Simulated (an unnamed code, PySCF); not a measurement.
# C3H8GeO at 6 levels of theory: results, times and hardware

C3H8GeO (SMILES CC[C](=O)[GeH3]) has 13 atoms, and is taken here as neutral and with spin multiplicity 1. An NMR calculation at the B3LYP/pcSseg-1 level (149 basis functions) needed 15 s in PySCF, on 1 thread of an Arm Neoverse V1.

Neighbour distances include: Ge–C 2.02 Å, C–O 1.20 Å, C–C 1.51 to 1.52 Å, Ge–H 1.53 to 1.54 Å. NMR calculations, computed with PySCF 2.14.0 (with in-house routines). Settings: pcSseg-1 (149 functions); density fitting. Each run used 1 thread of an Arm Neoverse V1.
- KT3: 21 s; mean C shielding 89.6 ppm, mean H shielding 28.81 ppm, HOMO–LUMO gap 3.45 eV
- PBE: 21 s; mean C shielding 80.8 ppm, mean H shielding 28.57 ppm, HOMO–LUMO gap 3.26 eV
- B3LYP: 15 s; mean C shielding 79.1 ppm, mean H shielding 28.81 ppm, HOMO–LUMO gap 5.30 eV
- PBE0: 14 s; mean C shielding 85.4 ppm, mean H shielding 28.68 ppm, HOMO–LUMO gap 5.76 eV
- mPW1PW91: 15 s; mean C shielding 84.5 ppm, mean H shielding 28.73 ppm, HOMO–LUMO gap 5.78 eV

On like hardware and at like settings, PBE0 took about 0.69 times as long as PBE. A ratio under one can come from fewer iterations or a quieter host.

Another geometry was used too. Neighbour distances include: Ge–C 2.01 Å, C–O 1.20 Å, C–C 1.50 to 1.53 Å, Ge–H 1.49 to 1.50 Å. Single point, computed with the unnamed code. Settings: def2-SVP (128 functions); no search from other starts. r²SCAN-D4 result: energy −2270.81120 hartree.

The r²SCAN-D4/def2-SVP run was launched with `dft run input.yaml --threads 2 --pin off --max-ram 4350MiB --events-out events.jsonl --progress --plain --runs-dir runs`.

Times are wall-clock times, each measured once on a shared host, where other jobs can slow it. The unnamed code was a development build of December 2026. The results hold for the settings shown, and need not be converged.
